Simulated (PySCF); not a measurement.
# C5H13AlN2: results and run times by method

C5H13AlN2 (SMILES C[N+](C)([AlH3-])CCC#N) has 21 atoms, and is taken here as neutral and with spin multiplicity 1. An NMR calculation at the B3LYP/pcSseg-1 level (208 basis functions) took 68 s in PySCF, on 1 thread of an Arm Neoverse N1.

Neighbour distances include: Al–N 2.09 Å, C–N 1.16 to 1.48 Å, C–C 1.46 to 1.53 Å, Al–H 1.61 Å. NMR calculations, run with PySCF 2.14.0 (with in-house routines). Settings: pcSseg-1 (208 functions); density fitting. Each one ran with 1 thread of an Arm Neoverse N1.
- B3LYP: 68 s; mean C shielding 121.0 ppm, mean H shielding 28.60 ppm, HOMO–LUMO gap 7.47 eV
- PBE0 (continuum solvent, dichloromethane): 72 s; mean C shielding 126.1 ppm, mean H shielding 28.39 ppm, HOMO–LUMO gap 8.30 eV

No cost ratio is given, since the runs differ in settings.

Each time is the wall time of a single run on a host shared with other jobs, which makes it rough. The results hold for the settings shown, and need not be converged.
